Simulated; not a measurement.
What PBE and r²SCAN cost for Bi7Sb

The system is a crystal of composition Bi7Sb. A run at the r²SCAN level (16 atoms, 6×6×6 k mesh) needed 86 s, on 4 threads of an Intel Xeon Platinum 8488C (Sapphire Rapids).

Cell: 16 atoms, space group R3m, edges of 9.019, 9.019 and 9.329 Å, angles of 61.1°, 61.1° and 60°, 34.07 Å³ per atom. Single points with forces, stress and bands on a path, run with an electronic-structure code. Settings: a 6×6×6 k mesh; no spin polarisation.

Method      Basis        Gap (eV)  Pressure (GPa)  Largest force (eV/Å)  Wall time  Hardware
PBE-D3(BJ)  PAW, 420 eV  none      0.0             0.001                 83 s       4 threads, Intel Xeon Platinum 8259CL (Cascade Lake)
r²SCAN      PAW, 500 eV  none      1.3             0.205                 86 s       4 threads, Intel Xeon Platinum 8488C (Sapphire Rapids)

No cost ratio is given, since the runs differ in hardware and settings.

The r²SCAN run was launched with:
    dft run input.yaml --threads 4 --pin off --max-ram 10240MiB --backend cpu --events-out ev --progress --plain --runs-dir out

Each time is the wall time of a single run on a host shared with other jobs, which makes it rough. The times of the program are those of a development build of December 2026. Results belong to these settings; their convergence is not shown here.
